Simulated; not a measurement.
SiS2 at 9 levels of theory: results, times and hardware

SiS2 has 3 atoms, and is taken here with a charge of −1 and with spin multiplicity 4, which need not be its ground state. A run at the CCSD(T)/def2-TZVPPD level (150 basis functions) took 13 s, on 4 threads of an Arm Neoverse V1, building on an earlier run. Every run below took under a minute.

Neighbour distances: Si–S 2.12 Å. Single points, computed with an electronic-structure code. Settings: unrestricted; no search from other starts. Each run used 4 threads of an Arm Neoverse V1.

Method     Basis                        Energy (hartree)  Correlation energy (hartree)  Wall time  Notes
PBE-D4     def2-TZVPD (135 functions)   −1085.45004       –                             1.6 s      started from an earlier run
r²SCAN-D4  def2-TZVPD (135 functions)   −1085.85190       –                             3.7 s      started from an earlier run
HF         STO-3G (27 functions)        −1071.72844       –                             0.15 s
PBE0-D4    def2-TZVPD (135 functions)   −1085.52927       –                             2.6 s      started from an earlier run
ωB97M-V    def2-TZVPD (135 functions)   −1085.85065       –                             16 s       started from an earlier run
ωB97X-V    def2-TZVPD (135 functions)   −1085.73410       –                             13 s       started from an earlier run
MP2        def2-TZVPD (135 functions)   −1084.44284       −0.40539                      2.6 s      15 frozen orbitals; started from an earlier run
RPA@PBE    def2-TZVPD (135 functions)   −1084.72556       −0.73767                      2.3 s      15 frozen orbitals; started from an earlier run
CCSD(T)    def2-TZVPPD (150 functions)  −1084.52294       −0.48530                      13 s       15 frozen orbitals; started from an earlier run

No ratio to PBE-D4/def2-TZVPD is drawn for the higher levels, because of different settings or a start from an earlier run. The highest filled level lies above zero in at least one run, where the extra charge is then held only by the finite basis. The T1 diagnostic reaches 0.051, so coupled cluster is less dependable here than usual.

The CCSD(T)/def2-TZVPPD run was launched with:
    dft run in.yaml --threads 4 --pin off --events-out ev --progress --plain --max-ram 3916MiB

Each time is the wall time of a single run on a shared host, where other jobs can slow it. The program was a development build of December 2026, and later builds may differ in speed. The results hold for the settings shown, and need not be converged.
